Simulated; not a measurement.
# B3H4: results and run times by method

B3H4 (SMILES [BH+]BB) has 7 atoms, and is taken here with a charge of +1 and with spin multiplicity 1. A run at the CCSD(T)/def2-TZVPP level (149 basis functions) needed 7.5 s, on 2 threads of an Arm Neoverse V1. Every run below took under ten seconds.

Neighbour distances: B–B 1.54 to 1.59 Å, B–H 1.15 to 1.17 Å. Single points, computed with an electronic-structure code. Hardware for each run: 2 threads of an Arm Neoverse V1.

| Method | Basis | Energy (hartree) | Wall time | Notes |
| --- | --- | --- | --- | --- |
| r²SCAN-D4 | def2-SVP (62 functions) | −76.37564 | 0.75 s | no search from other starts |
| HF | STO-3G (19 functions) | −75.07469 | 0.06 s |  |

No cost ratio is given, since the runs differ in settings.

Another geometry was used too. Neighbour distances: B–B 1.63 to 1.64 Å, B–H 1.17 to 1.20 Å. Single point, run with an electronic-structure code. Settings: def2-TZVPP (149 functions). CCSD(T) (3 frozen orbitals) took 7.5 s on 2 threads of an Arm Neoverse V1. Result: energy −76.31276 hartree, correlation energy −0.30453 hartree.

The CCSD(T)/def2-TZVPP run was launched with `dft run input.yaml --threads 2 --pin off --max-ram 4350MiB --events-out events.jsonl --progress --plain --runs-dir runs`.

Times are wall-clock times, each measured once on a host shared with other jobs, which makes it rough. The times of the program are those of a development build of December 2026. Unless noted, its times include a search for a lower state from other starts. The results hold for the settings shown, and need not be converged.
